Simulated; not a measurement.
The cost of calculations on CH6FNSSi

CH6FNSSi (SMILES N[SiH2]C(F)S) has 11 atoms, and is taken here as neutral and with spin multiplicity 1. A run at the CCSD(T)/def2-TZVPP level (261 basis functions) finished in 42 s, on 4 threads of an Intel Xeon 6975P-C (Granite Rapids). Every run below took under a minute.

Neighbour distances include: C–S 1.79 Å, Si–N 1.71 Å, Si–C 1.90 Å, C–F 1.40 Å. Single points, run with an electronic-structure code. Hardware for each run: 4 threads of an Intel Xeon 6975P-C (Granite Rapids).

Method     Basis                       Energy (hartree)  Correlation energy (hartree)  HOMO–LUMO gap (eV)  Dipole (D)  Wall time  Notes
BLYP-D4    def2-TZVPP (261 functions)  −884.08748        –                             5.18                –           1.3 s
revPBE-D4  def2-TZVPP (261 functions)  −883.95167        –                             5.31                –           1.2 s
B97M-V     def2-TZVPP (261 functions)  −883.90147        –                             5.82                –           4.4 s
r²SCAN-D4  def2-TZVPP (261 functions)  −883.97635        –                             6.02                2.67        2.5 s      also forces
HSE06-D4   def2-TZVPP (261 functions)  −883.63838        –                             6.58                –           2.0 s
PBE0-D4    def2-TZVPP (261 functions)  −883.66222        –                             7.36                –           1.9 s
ωB97X-V    def2-TZVPP (261 functions)  −883.95672        –                             11.68               –           4.1 s
PBE-QIDH   def2-TZVPP (261 functions)  −883.45935        –                             –                   –           3.2 s      13 frozen orbitals
MP2        def2-QZVPP (491 functions)  −882.88177        −1.01379                      –                   –           13 s       13 frozen orbitals
RPA@PBE    def2-TZVPP (261 functions)  −883.30904        −1.53801                      –                   –           3.1 s      13 frozen orbitals
CCSD(T)    def2-TZVPP (261 functions)  −882.86121        −1.02277                      –                   –           42 s       13 frozen orbitals

With matching settings and hardware, PBE-QIDH/def2-TZVPP took about 2.5 times as long as BLYP-D4/def2-TZVPP, RPA@PBE/def2-TZVPP about 2.4 times and CCSD(T)/def2-TZVPP about 32 times. No ratio to BLYP-D4/def2-TZVPP is drawn for r²SCAN-D4/def2-TZVPP or MP2/def2-QZVPP, since the runs differ in settings.

The CCSD(T)/def2-TZVPP run was launched with:
    dft run in.yaml --threads 4 --pin off --events-out ev --progress --plain --max-ram 10444MiB

Times are wall-clock times, each measured once on a shared host, where other jobs can slow it. The program was a development build of December 2026, and later builds may differ in speed. Unless noted, its times include a search for a lower state from other starts. The results hold for the settings shown, and need not be converged.
